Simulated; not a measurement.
# How long does r²SCAN take for C5H6ClNO2?

C5H6ClNO2 (SMILES COCc1oncc1Cl) has 15 atoms, and is taken here as neutral and with spin multiplicity 1. A run at the r²SCAN-D4/def2-SVP level (160 basis functions) needed 2.8 s, on 4 threads of an Arm Neoverse V1.

Neighbour distances include: C–Cl 1.70 Å, N–O 1.35 Å, C–O 1.34 to 1.41 Å, C–N 1.30 Å. Single points, computed with an electronic-structure code. Each run used 4 threads of an Arm Neoverse V1.

| Method | Basis | Energy (hartree) | Wall time | Notes |
| --- | --- | --- | --- | --- |
| r²SCAN-D4 | def2-SVP (160 functions) | −858.77500 | 2.8 s | no search from other starts |
| HF | STO-3G (55 functions) | −846.47697 | 0.28 s |  |

No ratio is drawn from the two times, since the runs differ in settings.

The r²SCAN-D4/def2-SVP run was launched with `dft run input.yaml --threads 4 --pin off --max-ram 7830MiB --events-out events.jsonl --progress --plain --runs-dir runs`.

Each time is the wall time of a single run on a shared host, where other jobs can slow it. The program was a development build of December 2026, and later builds may differ in speed. Unless noted, its times include a search for a lower state from other starts. The results hold for the settings shown, and need not be converged.
